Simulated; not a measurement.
# How long does HSE06 take for Y32N33?

The system is a supercell of composition Y32N33 with a charge of −1 per cell. A run at the HSE06 level (65 atoms, 1×1×1 shifted k mesh) needed 15 s, on one NVIDIA GB200 GPU and 8 threads of an Arm Neoverse V2.

Cell: 65 atoms, edges of 9.713 Å, angles of 90°, 14.10 Å³ per atom. Single point with forces, populations and analysis of states, run with an electronic-structure code. Settings: plane waves to 420 eV with PAW; a 1×1×1 shifted k mesh; no spin polarisation; symmetry off. HSE06 took 15 s on one NVIDIA GB200 GPU and 8 threads of an Arm Neoverse V2. Result: gap 1.75 eV, largest force 0.433 eV/Å.

Starting cell: 65 atoms, edges of 9.713 Å, angles of 90°, 14.10 Å³ per atom. Its atoms' positions may differ from those above. Relaxation of the atoms, computed with an electronic-structure code. Further output: populations. Settings: plane waves to 420 eV with PAW; a 1×1×1 shifted k mesh; no spin polarisation; symmetry off. PBEsol took 13 s on one NVIDIA GB200 GPU and 8 threads of an Arm Neoverse V2. Result: gap 0.94 eV.

The HSE06 run was launched with `dft run in.yaml --threads 8 --pin off --max-ram 118750MiB --runs-dir r --events-out ev --progress --plain --backend cuda --devices 0, --max-vram 170GiB`.

Each time is the wall time of a single run on a host shared with other jobs, which makes it rough. Other jobs may have used the GPU too. The times of the program are those of a development build of December 2026. Gaps lie between the cell's highest filled and lowest empty level on the k mesh. The results hold for the settings shown, and need not be converged.
